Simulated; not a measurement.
# Timings for Li2CaPb: PBE and r²SCAN

The system is a crystal of composition Li2CaPb. A relaxation of cell and atoms at the r²SCAN level (4 atoms, 12×12×12 k mesh) finished in 35 s, on 1 thread of an AMD EPYC 7R43 (Zen 3).

Starting cell: 4 atoms, space group Fm-3m, edges of 4.936 Å, angles of 60°, 21.26 Å³ per atom. Relaxations of cell and atoms, run with an electronic-structure code. Settings: a 12×12×12 k mesh; no spin polarisation.

| Method | Basis | Relaxed volume (Å³/atom) | Gap (eV) | Wall time | Hardware |
| --- | --- | --- | --- | --- | --- |
| PBE | PAW, 420 eV | 21.89 | none | 27 s | 1 thread, Intel Xeon Platinum 8375C (Ice Lake) |
| r²SCAN | PAW, 500 eV | 21.44 | none | 35 s | 1 thread, AMD EPYC 7R43 (Zen 3) |

No cost ratio is given, since the runs differ in hardware and settings.

The r²SCAN run was launched with `dft run input.yaml --threads 1 --pin off --max-ram 2560MiB --backend cpu --events-out ev --progress --plain --runs-dir out`.

Times are wall-clock times, each measured once on a host shared with other jobs, which makes it rough. The times of the program are those of a development build of December 2026. The results hold for the settings shown, and need not be converged.
